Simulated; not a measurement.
# How long does HSE06 take for Si52Sb2?

The system is a supercell of composition Si52Sb2. A run at the HSE06 level (54 atoms, 1×1×1 shifted k mesh) finished in 51 s, on 8 threads of an Intel Xeon Platinum 8488C (Sapphire Rapids), building on an earlier run. Every run below took under a minute.

Cell: 54 atoms, edges of 11.603 Å, angles of 60°, 20.46 Å³ per atom. Single points with forces, run with an electronic-structure code. Settings: no spin polarisation. Hardware for each run: 8 threads of an Intel Xeon Platinum 8488C (Sapphire Rapids).
- PBE (plane waves to 420 eV with PAW (an earlier set); 2×2×2 shifted mesh; started from an earlier run; also populations and analysis of states): 7.7 s; gap 0.11 eV, largest force 0.015 eV/Å
- r²SCAN (plane waves to 500 eV with PAW (an earlier set); 2×2×2 shifted mesh): 20 s; gap 0.11 eV, largest force 0.119 eV/Å
- HSE06 (plane waves to 420 eV with PAW (an earlier set); 1×1×1 shifted mesh; started from an earlier run; also populations and analysis of states): 51 s; largest force 0.422 eV/Å

No ratio to PBE is drawn for r²SCAN or HSE06, since the runs differ in settings. At one k point in this cell, the results of HSE06 may be off.

The HSE06 run was launched with `dft run input.yaml --threads 8 --pin off --max-ram 18841MiB --backend cpu --events-out ev --progress --plain --runs-dir out`.

Each time is the wall time of a single run on a shared host, where other jobs can slow it. The times of the program are those of a development build of December 2026. Gaps lie between the cell's highest filled and lowest empty level on the k mesh. Results belong to these settings; their convergence is not shown here.
